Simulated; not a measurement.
# The cost of calculations on MgCN2

The system is a crystal of composition MgCN2. A run at the G₀W₀@PBE level (4 atoms, 6×6×4 k mesh) finished in 9.5 min, on 2 threads of an Arm Neoverse V1. Every run below took under ten minutes.

Cell: 4 atoms, space group P3m1, edges of 2.879, 2.879 and 5.017 Å, angles of 90°, 90° and 120°, 9.00 Å³ per atom. Single points, run with an electronic-structure code. Settings: no spin polarisation.
- PBE (plane waves to 420 eV with PAW; 9×9×4 mesh; also bands on a path and Wannier functions): 5.3 s on 4 threads of an Arm Neoverse N1; gap 0.81 eV
- r²SCAN (plane waves to 500 eV with PAW; 9×9×4 mesh; also bands on a path, fields on a grid and Wannier functions): 8.5 s on 4 threads of an Arm Neoverse N1; gap 0.90 eV
- HSE06 (plane waves to 420 eV with PAW; 6×6×4 mesh; also forces, stress and bands on a path): 32 s on 4 threads of an Arm Neoverse N1; gap 1.67 eV, pressure −3.7 GPa, largest force 0.444 eV/Å
- G₀W₀@HSE06 (plane waves to 420 eV with PAW; 6×6×4 mesh; 135 empty bands; screening to 140 eV; contour deformation): 3.1 min on 2 threads of an Arm Neoverse V1; gap 1.91 eV
- G₀W₀@LDA (plane waves to 420 eV with PAW; 6×6×4 mesh; 135 empty bands; screening to 140 eV; contour deformation): 2.0 min on 2 threads of an Arm Neoverse V1; gap 1.53 eV
- G₀W₀@PBE (plane waves to 420 eV with PAW; 6×6×4 mesh; 248 empty bands; screening to 210 eV; contour deformation): 9.5 min on 2 threads of an Arm Neoverse V1; gap 1.46 eV

No ratio to PBE is drawn for the higher levels, since the runs differ in hardware or settings. The 1.91 eV of G₀W₀@HSE06 is a quasiparticle gap; its starting point has 1.67 eV.

The G₀W₀@PBE run was launched with `dft run input.yaml --threads 2 --pin off --max-ram 3686MiB --backend cpu --events-out ev --progress --plain --runs-dir out`.

Each time is the wall time of a single run on a shared host, where other jobs can slow it. The times of the program are those of a development build of December 2026. Gaps are read on the k mesh, which can miss the band edges. The results hold for the settings shown, and need not be converged.
